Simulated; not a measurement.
# Timings for C2H3GaMg: HF and r²SCAN

C2H3GaMg has 7 atoms, and is taken here as neutral and with spin multiplicity 1. A run at the r²SCAN-D4/def2-SVP level (93 basis functions) needed 3.9 s, on 2 threads of an Intel Xeon at 2.5 GHz (Skylake/Cascade Lake). Every run below took under ten seconds.

Neighbour distances include: Mg–Ga 2.65 Å, Ga–C 2.13 Å, Mg–C 2.69 Å, C–C 1.34 Å. Single points, run with an electronic-structure code. Each run used 2 threads of an Intel Xeon at 2.5 GHz (Skylake/Cascade Lake).

| Method | Basis | Energy (hartree) | HOMO–LUMO gap (eV) | Wall time | Notes |
| --- | --- | --- | --- | --- | --- |
| r²SCAN-D4 | def2-SVP (93 functions) | −2202.42096 | 1.97 | 3.9 s | no search from other starts |
| HF | STO-3G (40 functions) | −2174.38578 | – | 4.2 s |  |

No cost ratio is given, since the runs differ in settings.

The r²SCAN-D4/def2-SVP run was launched with `dft run input.yaml --threads 2 --pin off --max-ram 4350MiB --events-out events.jsonl --progress --plain --runs-dir runs`.

Each time is the wall time of a single run on a shared host, where other jobs can slow it. The times of the program are those of a development build of December 2026. Unless noted, its times include a search for a lower state from other starts. Results belong to these settings; their convergence is not shown here.
